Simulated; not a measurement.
# C10H17O3P at 3 levels of theory: results, times and hardware

C10H17O3P has 31 atoms, and is taken here with a charge of −1 and with spin multiplicity 2. A run at the PBE0-DH/def2-SVP level (285 basis functions) took 69 s, on 4 threads of an Arm Neoverse V1.

Neighbour distances include: P–O 1.51 to 1.65 Å, C–P 1.83 Å, C–C 1.54 to 1.55 Å, O–H 0.98 Å. Single points, computed with an electronic-structure code. Settings: def2-SVP (285 functions); unrestricted. Each one ran with 4 threads of an Arm Neoverse V1.
- PBE-D4 (no search from other starts; started from an earlier run): 18 s; energy −956.93829 hartree
- PBE0-D4 (no search from other starts): 32 s; energy −957.01851 hartree
- PBE0-DH (18 frozen orbitals): 69 s; energy −956.90700 hartree

No ratio to PBE-D4 is drawn for PBE0-D4 or PBE0-DH, since the runs differ in settings. The highest filled level lies above zero in at least one run, where the extra charge is then held only by the finite basis.

The PBE0-DH run was launched with `dft run in.yaml --threads 4 --pin off --events-out ev --progress --plain --max-ram 6963MiB`.

Times are wall-clock times, each measured once on a shared host, where other jobs can slow it. The times of the program are those of a development build of December 2026. Unless noted, its times include a search for a lower state from other starts. Results belong to these settings; their convergence is not shown here.
